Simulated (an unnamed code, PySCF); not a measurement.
# What r²SCAN and CCSD(T) cost for C4H7BO2S

C4H7BO2S (SMILES OB(O)C1=CCCS1) has 15 atoms, and is taken here as neutral and with spin multiplicity 1. A run at the CCSD(T)/def2-SVP level (151 basis functions) took 42 s in the unnamed code, on 4 threads of an Arm Neoverse V1.

Neighbour distances include: C–S 1.77 to 1.83 Å, B–O 1.36 Å, C–C 1.35 to 1.53 Å, B–C 1.56 Å. Single points, computed with the unnamed code. Hardware for each run: 4 threads of an Arm Neoverse V1.

| Method | Basis | Energy (hartree) | Correlation energy (hartree) | Wall time | Notes |
| --- | --- | --- | --- | --- | --- |
| MP2 | def2-TZVPP (357 functions) | −729.13530 | −1.39572 | 12 s | 12 frozen orbitals |
| CCSD(T) | def2-SVP (151 functions) | −728.43028 | −1.21396 | 42 s | 12 frozen orbitals |

No ratio is drawn from the two times, since the runs differ in settings.

Another geometry was used too. Neighbour distances include: C–S 1.77 to 1.84 Å, B–O 1.35 to 1.36 Å, C–C 1.33 to 1.53 Å, B–C 1.56 Å. TDDFT calculation with polarisability, computed with PySCF 2.14.0 (with in-house routines). Settings: def2-SVPD (229 functions); density fitting; PBE0 (6 singlets and 2 triplets). Result: lowest singlet excitation 4.26 eV, HOMO–LUMO gap 5.10 eV.

Neighbour distances include: C–S 1.77 to 1.84 Å, B–O 1.35 to 1.36 Å, C–C 1.33 to 1.53 Å, B–C 1.56 Å. Single point, run with the unnamed code. Settings: def2-SVP (151 functions); no search from other starts. r²SCAN-D4 took 2.1 s on 4 threads of an Arm Neoverse V1. Result: energy −729.64953 hartree.

The CCSD(T)/def2-SVP run was launched with `dft run input.yaml --threads 4 --pin off --max-ram 7830MiB --events-out events.jsonl --progress --plain --runs-dir runs`.

Each time is the wall time of a single run on a shared host, where other jobs can slow it. The unnamed code was a development build of December 2026, and later builds may differ in speed. Unless noted, its times include a search for a lower state from other starts. The results hold for the settings shown, and need not be converged.
